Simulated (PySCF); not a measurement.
# H2F3: results and run times by method

H2F3 (SMILES F.F.[F-]) has 5 atoms, and is taken here with a charge of −1 and with spin multiplicity 1. An NMR calculation at the PBE0/aug-pcSseg-2 level (202 basis functions) finished in 7.7 s in PySCF, on 1 thread of an Intel Xeon 6975P-C (Granite Rapids).

Neighbour distances: F–H 1.01 Å. No bond of normal length joins HF, F and HF, which come within 1.33 Å. TDDFT calculation with polarisability, computed with PySCF 2.14.0 (with in-house routines). Settings: def2-SVPD (85 functions); density fitting. CAM-B3LYP (6 singlets and 2 triplets) took 2.9 s on 1 thread of an Intel Xeon 6975P-C (Granite Rapids). Result: lowest singlet excitation 9.91 eV, HOMO–LUMO gap 13.75 eV.

The geometry is the same as above. NMR calculation with field gradients, run with PySCF 2.14.0 (with in-house routines). Settings: aug-pcSseg-2 (202 functions); density fitting. PBE0 took 7.7 s on 1 thread of an Intel Xeon 6975P-C (Granite Rapids). Result: mean H shielding 16.82 ppm, HOMO–LUMO gap 8.16 eV.

Times are wall-clock times, each measured once on a host shared with other jobs, which makes it rough. Results belong to these settings; their convergence is not shown here.
